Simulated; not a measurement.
B4P4H16 at 3 levels of theory: results, times and hardware

B4P4H16 has 24 atoms, and is taken here with a charge of +1 and with spin multiplicity 2. A run at the PBE0-D4/def2-TZVP level (368 basis functions) needed 13 s, on one NVIDIA H100 GPU and 2 threads of an AMD EPYC 7R13 (Zen 3).

Neighbour distances: B–P 1.95 Å, P–H 1.42 Å, B–H 1.22 Å. Single points, computed with an electronic-structure code. Settings: def2-TZVP (368 functions); unrestricted; no search from other starts. Each run used one NVIDIA H100 GPU and 2 threads of an AMD EPYC 7R13 (Zen 3).

Method   Energy (hartree)  Wall time  Notes
PBE-D4   −1473.44632       6.5 s      started from an earlier run
HF       −1470.76231       10 s       started from an earlier run
PBE0-D4  −1473.59407       13 s

No ratio to PBE-D4 is drawn for PBE0-D4, since the runs differ in settings.

The PBE0-D4 run was launched with:
    dft run in.yaml --threads 2 --pin off --events-out ev --progress --plain --max-ram 22528MiB --backend cuda --devices 0, --max-vram 18GiB

Times are wall-clock times, each measured once on a shared host, where other jobs can slow it. Other jobs may have used the GPU too. The program was a development build of December 2026, and later builds may differ in speed. Results belong to these settings; their convergence is not shown here.
